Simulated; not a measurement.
How long does r²SCAN take for ZnBi?

The system is a crystal of composition ZnBi. A run at the r²SCAN level (4 atoms, 10×10×6 k mesh) finished in 44 s, on 1 thread of an Arm Neoverse V1. Every run below took under five minutes.

Cell: 4 atoms, space group P4/nmm, edges of 3.905, 3.905 and 7.117 Å, angles of 90°, 27.13 Å³ per atom. Single points with forces and stress, run with an electronic-structure code. Settings: a 10×10×6 k mesh; no spin polarisation. Hardware for each run: 1 thread of an Arm Neoverse V1.

Method  Basis        Gap (eV)  Pressure (GPa)  Largest force (eV/Å)  Wall time  Notes
PBE     PAW, 420 eV  none      0.0             0.005                 82 s       also bands on a path, DOS, Bader charges and populations
r²SCAN  PAW, 500 eV  none      −1.7            0.409                 44 s

No cost ratio is given, since the runs differ in settings.

The r²SCAN run was launched with:
    dft run input.yaml --threads 1 --pin off --max-ram 2560MiB --backend cpu --events-out ev --progress --plain --runs-dir out

Each time is the wall time of a single run on a host shared with other jobs, which makes it rough. The times of the program are those of a development build of December 2026. The results hold for the settings shown, and need not be converged.
